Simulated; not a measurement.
GeSi2H3S at 2 levels of theory: results, times and hardware

GeSi2H3S (SMILES [SiH2]=[GeH][Si]#[S+]) has 7 atoms, and is taken here with a charge of +1 and with spin multiplicity 1. A run at the r²SCAN-D4/def2-SVP level (101 basis functions) finished in 1.3 s, on 2 threads of an Intel Xeon 6975P-C (Granite Rapids).

Neighbour distances: Ge–Si 2.46 to 2.47 Å, Si–S 1.98 Å, Ge–H 1.62 Å, Si–H 1.47 to 1.48 Å. Single points, run with an electronic-structure code. Each run used 2 threads of an Intel Xeon 6975P-C (Granite Rapids).

Method     Basis                     Energy (hartree)  HOMO–LUMO gap (eV)  Wall time  Notes
r²SCAN-D4  def2-SVP (101 functions)  −3055.01737       2.42                1.3 s      no search from other starts
HF         STO-3G (48 functions)     −3017.62709       –                   0.24 s

No cost ratio is given, since the runs differ in settings.

The r²SCAN-D4/def2-SVP run was launched with:
    dft run input.yaml --threads 2 --pin off --max-ram 4350MiB --events-out events.jsonl --progress --plain --runs-dir runs

Each time is the wall time of a single run on a shared host, where other jobs can slow it. The program was a development build of December 2026, and later builds may differ in speed. Unless noted, its times include a search for a lower state from other starts. Results belong to these settings; their convergence is not shown here.
